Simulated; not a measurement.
CH2ClFOZn: results and run times by method

CH2ClFOZn (SMILES O[CH](Cl)[Zn][F]) has 7 atoms, and is taken here as neutral and with spin multiplicity 1. A run at the CCSD(T)/def2-TZVPP level (227 basis functions) finished in 80 s, on 4 threads of an Intel Xeon Platinum 8488C (Sapphire Rapids). Every run below took under five minutes.

Neighbour distances include: Zn–F 1.75 Å, Zn–C 1.95 Å, C–Cl 1.84 Å, C–O 1.38 Å. Single points, computed with an electronic-structure code. Hardware for each run: 4 threads of an Intel Xeon Platinum 8488C (Sapphire Rapids).

Method     Basis                       Energy (hartree)  Correlation energy (hartree)  HOMO–LUMO gap (eV)  Dipole (D)  Wall time  Notes
BLYP-D4    def2-TZVPP (227 functions)  −2454.16580       –                             4.32                –           1.3 s
revPBE-D4  def2-TZVPP (227 functions)  −2453.84605       –                             4.42                –           1.2 s
B97M-V     def2-TZVPP (227 functions)  −2453.56238       –                             4.72                –           4.5 s
r²SCAN-D4  def2-TZVPP (227 functions)  −2453.95915       –                             4.90                1.80        2.8 s      also forces
BHLYP-D4   def2-TZVPP (227 functions)  −2453.96013       –                             8.35                –           2.2 s
HSE06-D4   def2-TZVPP (227 functions)  −2453.46420       –                             5.72                –           2.3 s
PBE0-D4    def2-TZVPP (227 functions)  −2453.48293       –                             6.49                –           2.0 s
B2PLYP     def2-TZVPP (227 functions)  −2453.55623       –                             –                   –           3.4 s      17 frozen orbitals
MP2        def2-QZVPP (401 functions)  −2452.28282       −1.46892                      –                   –           11 s       17 frozen orbitals
RPA@PBE    def2-TZVPP (227 functions)  −2452.60282       −1.94909                      –                   –           3.1 s      17 frozen orbitals
CCSD(T)    def2-TZVPP (227 functions)  −2452.12543       −1.37746                      –                   –           80 s       17 frozen orbitals

At the same numerical settings on the same kind of machine, B2PLYP/def2-TZVPP took about 2.6 times as long as BLYP-D4/def2-TZVPP, RPA@PBE/def2-TZVPP about 2.4 times and CCSD(T)/def2-TZVPP about 61 times. No ratio to BLYP-D4/def2-TZVPP is drawn for r²SCAN-D4/def2-TZVPP or MP2/def2-QZVPP, since the runs differ in settings.

The CCSD(T)/def2-TZVPP run was launched with:
    dft run in.yaml --threads 4 --pin off --events-out ev --progress --plain --max-ram 10444MiB

Each time is the wall time of a single run on a host shared with other jobs, which makes it rough. The program was a development build of December 2026, and later builds may differ in speed. Unless noted, its times include a search for a lower state from other starts. The results hold for the settings shown, and need not be converged.
